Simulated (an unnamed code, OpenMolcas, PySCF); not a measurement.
# What PBE and CCSD(T) cost for AlCl

AlCl has 2 atoms, and is taken here with a charge of +1 and with spin multiplicity 2. A run at the CCSD(T)/def2-QZVPP level (140 basis functions) finished in 5.3 min in PySCF, on 1 thread of an Intel Xeon at 2.6 GHz (Ice Lake).

Neighbour distances: Al–Cl 2.02 Å. Single points, run with PySCF 2.14.0. Settings: unrestricted; density fitting. Each one ran with 1 thread of an Intel Xeon at 2.6 GHz (Ice Lake).

| Method | Basis | Energy (hartree) | Correlation energy (hartree) | Wall time | Notes |
| --- | --- | --- | --- | --- | --- |
| PBE-D4 | def2-TZVPP (84 functions) | −702.04593 | – | 6.0 s |  |
| SVWN5 | def2-TZVPP (84 functions) | −699.83677 | – | 2.6 s |  |
| r²SCAN-D4 | def2-TZVPP (84 functions) | −702.31105 | – | 6.6 s |  |
| B3LYP-D4 | def2-TZVPP (84 functions) | −702.40431 | – | 5.7 s |  |
| PBE0-D4 | def2-TZVPP (84 functions) | −702.10273 | – | 22 s |  |
| ωB97M-V | def2-TZVPP (84 functions) | −702.33140 | – | 21 s |  |
| B2PLYP | def2-TZVPP (84 functions) | −702.12463 | – | 18 s | 10 frozen orbitals |
| MP2 | def2-TZVPP (84 functions) | −701.41138 | −0.21347 | 3.9 s | 10 frozen orbitals |
| CCSD(T) | def2-TZVPP (84 functions) | −701.44120 | −0.24328 | 2.3 min | 10 frozen orbitals |
| CCSD(T) | def2-QZVPP (140 functions) | −701.48293 | −0.26555 | 5.3 min | 10 frozen orbitals |

At the same numerical settings on the same kind of machine, B2PLYP/def2-TZVPP took about 3.0 times as long as PBE-D4/def2-TZVPP, MP2/def2-TZVPP about 0.65 times and CCSD(T)/def2-TZVPP about 23 times. A ratio under one can come from fewer iterations or a quieter host. No ratio to PBE-D4/def2-TZVPP is drawn for B3LYP-D4/def2-TZVPP or CCSD(T)/def2-QZVPP, because of different settings or possibly different loads on the hosts. MP2/def2-TZVPP gives 88 % of the correlation energy of CCSD(T)/def2-TZVPP.

Another geometry was used too. Neighbour distances: Al–Cl 2.13 Å. Single points, run with OpenMolcas 26.06. Settings: STO-3G (18 functions). Each run used 1 thread of an Arm Neoverse N1.

| Method | Energy (hartree) | Notes |
| --- | --- | --- |
| PBE | −694.13748 | unrestricted |
| r²SCAN | −694.45654 | unrestricted |
| HF | −693.45019 | unrestricted |
| B3LYP | −694.48770 | unrestricted |
| CCSD(T) | −693.48153 | 10 frozen orbitals; restricted open-shell |

Another geometry was used too. Neighbour distances: Al–Cl 2.15 Å. Single points, run with the unnamed code. Settings: def2-TZVPP (84 functions); unrestricted. Each run used 2 threads of an AMD EPYC 7R13 (Zen 3).

| Method | Energy (hartree) | Correlation energy (hartree) | Notes |
| --- | --- | --- | --- |
| PBE-D4 | −702.04305 | – |  |
| r²SCAN-D4 | −702.30628 | – |  |
| ωB97M-V | −702.32742 | – |  |
| B2PLYP | −702.12059 | – | 10 frozen orbitals |
| CCSD(T) | −701.43664 | −0.24461 | 10 frozen orbitals |

No ratio to PBE-D4 is drawn for the higher levels, because of different settings or searches for a lower state. A busy host probably lengthened these runs.

The CCSD(T)/def2-QZVPP run was launched with `python input.py`.

Times are wall-clock times, each measured once on a host shared with other jobs, which makes it rough. The results hold for the settings shown, and need not be converged.
